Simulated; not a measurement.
What HF and r²SCAN cost for C4H7BO2

C4H7BO2 (SMILES OB(O)C1=CCC1) has 14 atoms, and is taken here as neutral and with spin multiplicity 1. A run at the r²SCAN-D4/def2-SVP level (133 basis functions) took 1.6 s, on 4 threads of an Arm Neoverse V1. Every run below took under ten seconds.

Neighbour distances include: B–O 1.36 Å, C–C 1.34 to 1.55 Å, B–C 1.56 Å, O–H 0.96 Å. Single points, run with an electronic-structure code. Each one ran with 4 threads of an Arm Neoverse V1.

Method     Basis                     Energy (hartree)  Wall time  Notes
r²SCAN-D4  def2-SVP (133 functions)  −331.56148        1.6 s      no search from other starts
HF         STO-3G (42 functions)     −325.80091        0.16 s

No cost ratio is given, since the runs differ in settings.

The r²SCAN-D4/def2-SVP run was launched with:
    dft run input.yaml --threads 4 --pin off --max-ram 7830MiB --events-out events.jsonl --progress --plain --runs-dir runs

Times are wall-clock times, each measured once on a host shared with other jobs, which makes it rough. The times of the program are those of a development build of December 2026. Unless noted, its times include a search for a lower state from other starts. The results hold for the settings shown, and need not be converged.
